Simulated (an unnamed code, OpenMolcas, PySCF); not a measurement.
# What PBE and CCSD(T) cost for CH7NOSi

CH7NOSi (SMILES OCN[SiH3]) has 11 atoms, and is taken here as neutral and with spin multiplicity 1. A run at the CCSD(T)/cc-pVDZ level (95 basis functions) finished in 21 s in the unnamed code, on 1 thread of an Intel Xeon 6975P-C (Granite Rapids).

Neighbour distances include: Si–N 1.72 Å, C–O 1.41 Å, C–N 1.43 Å, Si–H 1.49 Å. Single points, computed with the unnamed code. Settings: cc-pVDZ (95 functions). Each run used 1 thread of an Intel Xeon 6975P-C (Granite Rapids).

| Method | Energy (hartree) | Correlation energy (hartree) | HOMO–LUMO gap (eV) | Wall time | Notes |
| --- | --- | --- | --- | --- | --- |
| PBE | −461.42197 | – | 5.58 | 4.5 s |  |
| revPBE | −461.66580 | – | 5.66 | 5.1 s |  |
| r²SCAN | −461.66375 | – | 6.33 | 8.7 s |  |
| HF | −460.19914 | – | 14.64 | 2.4 s |  |
| B3LYP | −461.80730 | – | 7.42 | 5.4 s |  |
| HSE06 | −461.45525 | – | 7.12 | 7.2 s |  |
| ωB97M-V | −461.68601 | – | 12.04 | 36 s |  |
| B2PLYP | −461.48496 | – | – | 7.8 s | 8 frozen orbitals |
| MP2 | −460.80211 | −0.60297 | – | 2.7 s | 8 frozen orbitals |
| RPA@PBE | −461.15277 | −0.99192 | – | 7.8 s | 8 frozen orbitals |
| CCSD(T) | −460.86704 | −0.66790 | – | 21 s | 8 frozen orbitals |

With matching settings and hardware, ωB97M-V took about 8.0 times as long as PBE, B2PLYP about 1.7 times and RPA@PBE about 1.7 times. No ratio to PBE is drawn for MP2 or CCSD(T), since the runs differ in settings. MP2 gives 90 % of the correlation energy of CCSD(T).

The geometry is the same as above. Single points, run with OpenMolcas 26.06. Settings: cc-pVDZ (95 functions). Hardware for each run: 1 thread of an Intel Xeon Platinum 8259CL (Cascade Lake).

| Method | Energy (hartree) | Correlation energy (hartree) | HOMO–LUMO gap (eV) | Dipole (D) | Notes |
| --- | --- | --- | --- | --- | --- |
| PBE | −461.42197 | – | 5.58 | 0.66 | also forces |
| r²SCAN | −461.66376 | – | 6.33 | 0.70 | also forces |
| HF | −460.19914 | – | 14.64 | 0.95 | also forces |
| PBE0 | −461.47048 | – | 7.90 | 0.76 | also forces |
| B2PLYP | −461.48496 | – | – | – | 8 frozen orbitals |
| MP2 | −460.80211 | −0.60297 | – | – | 8 frozen orbitals |
| CCSD(T) | −460.86704 | −0.66790 | – | – | 8 frozen orbitals |

MP2 gives 90 % of the correlation energy of CCSD(T).

The geometry is the same as above. Single points, run with PySCF 2.14.0. Hardware for each run: 1 thread of an Arm Neoverse V2.

| Method | Basis | Energy (hartree) | Correlation energy (hartree) | HOMO–LUMO gap (eV) | Dipole (D) | Notes |
| --- | --- | --- | --- | --- | --- | --- |
| BP86 | 6-31G** (95 functions) | −461.79131 | – | 5.62 | 0.78 | also forces |
| HF | def2-SVP (95 functions) | −459.97339 | – | 14.80 | 1.05 | also forces |
| B3LYP | 6-31G* (74 functions) | −461.77646 | – | 7.40 | 0.89 | also forces |
| B2PLYP | def2-SVP (95 functions) | −461.26148 | – | – | – | 8 frozen orbitals |
| MP2 | 6-31G* (74 functions) | −460.70823 | −0.54496 | – | – | 8 frozen orbitals; also forces |

The CCSD(T)/cc-pVDZ (unnamed code) run was launched with `dft run in.yaml --threads 1 --pin off --max-ram 3480MiB --events-out events.jsonl --progress --plain --runs-dir runs`.

Each time is the wall time of a single run on a shared host, where other jobs can slow it. The times of the unnamed code are those of a development build of December 2026. Unless noted, its times include a search for a lower state from other starts. The results hold for the settings shown, and need not be converged.
